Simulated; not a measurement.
# Timings for C4H6ClF3: HF and r²SCAN

C4H6ClF3 (SMILES CCC(F)C(F)(F)Cl) has 14 atoms, and is taken here as neutral and with spin multiplicity 1. A run at the r²SCAN-D4/def2-SVP level (146 basis functions) took 1.6 s, on 4 threads of an Arm Neoverse V2. Every run below took under ten seconds.

Neighbour distances: C–Cl 1.78 Å, C–F 1.34 to 1.37 Å, C–C 1.52 to 1.54 Å, C–H 1.09 to 1.10 Å. Single points, computed with an electronic-structure code. Hardware for each run: 4 threads of an Arm Neoverse V2.

| Method | Basis | Energy (hartree) | Wall time | Notes |
| --- | --- | --- | --- | --- |
| r²SCAN-D4 | def2-SVP (146 functions) | −915.03303 | 1.6 s | no search from other starts |
| HF | STO-3G (50 functions) | −901.82534 | 0.18 s |  |

No ratio is drawn from the two times, since the runs differ in settings.

The r²SCAN-D4/def2-SVP run was launched with `dft run input.yaml --threads 4 --pin off --max-ram 7830MiB --events-out events.jsonl --progress --plain --runs-dir runs`.

Each time is the wall time of a single run on a shared host, where other jobs can slow it. The program was a development build of December 2026, and later builds may differ in speed. Unless noted, its times include a search for a lower state from other starts. The results hold for the settings shown, and need not be converged.
